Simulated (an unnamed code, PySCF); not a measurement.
# How long does BHLYP take for NbHO2Cl2?

NbHO2Cl2 has 6 atoms, and is taken here with a charge of +1 and with spin multiplicity 2. A run at the BHLYP-D3(BJ)-ATM/def2-SVP level (100 basis functions) finished in 4.9 s in the unnamed code, on 4 threads of an Intel Xeon 6975P-C (Granite Rapids).

Neighbour distances: Nb–Cl 2.29 Å, Nb–O 1.68 to 1.87 Å, O–H 0.96 Å. Single point with forces, computed with the unnamed code. Settings: def2-SVP (100 functions); unrestricted; core potential. BHLYP-D3(BJ)-ATM took 4.9 s on 4 threads of an Intel Xeon 6975P-C (Granite Rapids). Result: energy −1127.65615 hartree.

Neighbour distances: Nb–Cl 2.29 Å, Nb–O 1.68 to 1.87 Å, O–H 0.96 Å. Single point, run with PySCF 2.14.0. Settings: def2-SVPD (142 functions); unrestricted; core potential; HF. Result: energy −1125.10706 hartree.

The BHLYP-D3(BJ)-ATM/def2-SVP run was launched with `dft run in.yaml --threads 4 --pin off --events-out ev --progress --plain --max-ram 10444MiB`.

Times are wall-clock times, each measured once on a shared host, where other jobs can slow it. The unnamed code was a development build of December 2026, and later builds may differ in speed. Unless noted, its times include a search for a lower state from other starts. The results hold for the settings shown, and need not be converged.
